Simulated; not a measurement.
What PBE0 and CCSD(T) cost for CH7GaSZn

CH7GaSZn has 11 atoms, and is taken here as neutral and with spin multiplicity 1. A run at the CCSD(T)/def2-SVP level (130 basis functions) finished in 38 s, on 2 threads of an Arm Neoverse V1.

Neighbour distances include: Zn–Ga 2.75 Å, Ga–S 2.43 Å, Zn–S 2.40 Å, Ga–C 1.96 Å. Single points, run with an electronic-structure code. Each run used 2 threads of an Arm Neoverse V1.

Method   Basis                       Energy (hartree)  Correlation energy (hartree)  HOMO–LUMO gap (eV)  Dipole (D)  Wall time  Notes
PBE0     def2-TZVPD (251 functions)  −4144.12257       –                             6.91                1.20        17 s       also forces
MP2      def2-TZVPP (283 functions)  −4142.03878       −1.46115                      –                   –           12 s       20 frozen orbitals
CCSD(T)  def2-SVP (130 functions)    −4140.83892       −0.93547                      –                   –           38 s       20 frozen orbitals

No ratio to PBE0/def2-TZVPD is drawn for MP2/def2-TZVPP or CCSD(T)/def2-SVP, since the runs differ in settings.

The CCSD(T)/def2-SVP run was launched with:
    dft run input.yaml --threads 2 --pin off --max-ram 4350MiB --events-out events.jsonl --progress --plain --runs-dir runs

Each time is the wall time of a single run on a shared host, where other jobs can slow it. The program was a development build of December 2026, and later builds may differ in speed. Unless noted, its times include a search for a lower state from other starts. The results hold for the settings shown, and need not be converged.
